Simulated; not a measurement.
# CH3LiSi3: results and run times by method

CH3LiSi3 has 8 atoms, and is taken here as neutral and with spin multiplicity 1. A run at the r²SCAN-D4/def2-SVP level (92 basis functions) needed 3.9 s, on 1 thread of an Arm Neoverse V2. Every run below took under ten seconds.

Neighbour distances include: Si–Si 2.29 Å, Si–C 1.83 to 1.85 Å, Li–Si 2.55 to 2.64 Å, Li–C 2.23 Å. Single points, run with an electronic-structure code. Hardware for each run: 1 thread of an Arm Neoverse V2.

| Method | Basis | Energy (hartree) | Wall time | Notes |
| --- | --- | --- | --- | --- |
| r²SCAN-D4 | def2-SVP (92 functions) | −915.30580 | 3.9 s | no search from other starts |
| HF | STO-3G (40 functions) | −903.12988 | 0.22 s |  |

No ratio is drawn from the two times, since the runs differ in settings.

The r²SCAN-D4/def2-SVP run was launched with `dft run input.yaml --threads 1 --pin off --max-ram 2610MiB --events-out events.jsonl --progress --plain --runs-dir runs`.

Times are wall-clock times, each measured once on a host shared with other jobs, which makes it rough. The times of the program are those of a development build of December 2026. Unless noted, its times include a search for a lower state from other starts. The results hold for the settings shown, and need not be converged.
